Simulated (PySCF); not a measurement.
# What RPA@PBE and G₀W₀@PBE0 cost for SiCl2

The system is SiCl2 in a periodic box. A run at the G₀W₀@PBE0 level (3 atoms, 1×1×1 k mesh) needed 29 s in PySCF, on 2 threads of an Intel Xeon at 2.5 GHz (Skylake/Cascade Lake), building on an earlier run.

Cell: 3 atoms, edges of 11.000, 13.000 and 10.000 Å, angles of 90°. Single points, run with PySCF 2.14.0. Settings: Gaussian basis 6-31g* (all-electron); a 1×1×1 k mesh; no spin polarisation; integrals read from an earlier run. Each one ran with 2 threads of an Intel Xeon at 2.5 GHz (Skylake/Cascade Lake).

| Method | Gap (eV) | Correlation energy (eV/atom) | Wall time | Notes |
| --- | --- | --- | --- | --- |
| RPA@PBE | – | −4.892 | 44 s | 15 frozen bands; time includes a second solve with a finite-size correction |
| G₀W₀@PBE0 | 8.83 | – | 29 s | 15 frozen bands |

No cost ratio is given, because of a start from an earlier run. The 8.83 eV of G₀W₀@PBE0 is a quasiparticle gap; its starting point has 4.87 eV.

The G₀W₀@PBE0 run was launched with `OMP_NUM_THREADS=2 python -u run.py > log`.

Times are wall-clock times, each measured once on a shared host, where other jobs can slow it. Gaps lie between the cell's highest filled and lowest empty level on the k mesh. Results belong to these settings; their convergence is not shown here.
